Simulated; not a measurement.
# Timings for B13: PBE, MP2 and more

B13 has 13 atoms, and is taken here as neutral and with spin multiplicity 4, which need not be its ground state. A run at the MP2/def2-SVP level (182 basis functions) finished in 7.5 s, on 4 threads of an Arm Neoverse V1, building on an earlier run. Every run below took under five minutes.

Neighbour distances: B–B 1.56 to 1.89 Å. Single points, computed with an electronic-structure code. Settings: unrestricted; no search from other starts. Each run used 4 threads of an Arm Neoverse V1.

| Method | Basis | Energy (hartree) | Correlation energy (hartree) | Wall time | Notes |
| --- | --- | --- | --- | --- | --- |
| PBE-D4 | def2-TZVP (403 functions) | −322.37046 | – | 18 s | started from an earlier run |
| r²SCAN-D4 | def2-TZVP (403 functions) | −322.65251 | – | 34 s | started from an earlier run |
| HF | def2-TZVP (403 functions) | −320.51747 | – | 3.7 min | started from an earlier run |
| B3LYP-D4 | 6-31G (117 functions) | −322.66273 | – | 5.5 s |  |
| PBE0-D4 | def2-TZVP (403 functions) | −322.40168 | – | 45 s | started from an earlier run |
| ωB97X-V | def2-TZVP (403 functions) | −322.70028 | – | 4.4 min | started from an earlier run |
| MP2 | def2-SVP (182 functions) | −321.28633 | −1.10178 | 7.5 s | 13 frozen orbitals; started from an earlier run |

No ratio to PBE-D4/def2-TZVP is drawn for the higher levels, because of different settings or a start from an earlier run. ⟨S²⟩ of the unrestricted determinant reaches 4.04, against 3.75 for a pure spin state.

The MP2/def2-SVP run was launched with `dft run in.yaml --threads 4 --pin off --events-out ev --progress --plain --max-ram 6963MiB`.

Times are wall-clock times, each measured once on a host shared with other jobs, which makes it rough. The times of the program are those of a development build of December 2026. The results hold for the settings shown, and need not be converged.
